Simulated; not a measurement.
TaPbO3: results and run times by method

The system is a crystal of composition TaPbO3. A run at the r²SCAN level (5 atoms, 10×8×6 k mesh) took 75 s, on 1 thread of an AMD EPYC (Zen 3). Every run below took under five minutes.

Cell: 5 atoms, space group Pmmm, edges of 3.139, 3.924 and 6.188 Å, angles of 90°, 15.25 Å³ per atom. Single points with forces and stress, run with an electronic-structure code. Settings: a 10×8×6 k mesh; no spin polarisation. Each one ran with 1 thread of an AMD EPYC (Zen 3).

Method  Basis        Gap (eV)  Pressure (GPa)  Largest force (eV/Å)  Wall time  Notes
PBE     PAW, 420 eV  none      0.0             0.000                 3.3 min    also bands on a path, DOS, Bader charges, populations and fields on a grid
r²SCAN  PAW, 500 eV  none      −4.2            0.320                 75 s

No ratio is drawn from the two times, since the runs differ in settings.

The r²SCAN run was launched with:
    dft run input.yaml --threads 1 --pin off --max-ram 2560MiB --backend cpu --events-out ev --progress --plain --runs-dir out

Each time is the wall time of a single run on a host shared with other jobs, which makes it rough. The times of the program are those of a development build of December 2026. The results hold for the settings shown, and need not be converged.
